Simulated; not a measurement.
# What PBE and PBE0 cost for Ca3Se3

Ca3Se3 has 6 atoms, and is taken here as neutral and with spin multiplicity 3, which need not be its ground state. A run at the PBE0-D4/def2-TZVP level (252 basis functions) finished in 52 s, on 4 threads of an Arm Neoverse V1.

Neighbour distances: Ca–Se 2.59 to 3.00 Å, Ca–Ca 3.56 Å. Single points, run with an electronic-structure code. Settings: def2-TZVP (252 functions); unrestricted; no search from other starts. Hardware for each run: 4 threads of an Arm Neoverse V1.

| Method | Energy (hartree) | Wall time | Notes |
| --- | --- | --- | --- |
| PBE-D4 | −9235.96469 | 19 s | started from an earlier run |
| r²SCAN-D4 | −9237.56514 | 90 s | started from an earlier run |
| PBE0-D4 | −9236.31744 | 52 s |  |

No ratio to PBE-D4 is drawn for r²SCAN-D4 or PBE0-D4, because of different settings or a start from an earlier run.

The PBE0-D4 run was launched with `dft run in.yaml --threads 4 --pin off --events-out ev --progress --plain --max-ram 4787MiB`.

Times are wall-clock times, each measured once on a host shared with other jobs, which makes it rough. The times of the program are those of a development build of December 2026. The results hold for the settings shown, and need not be converged.
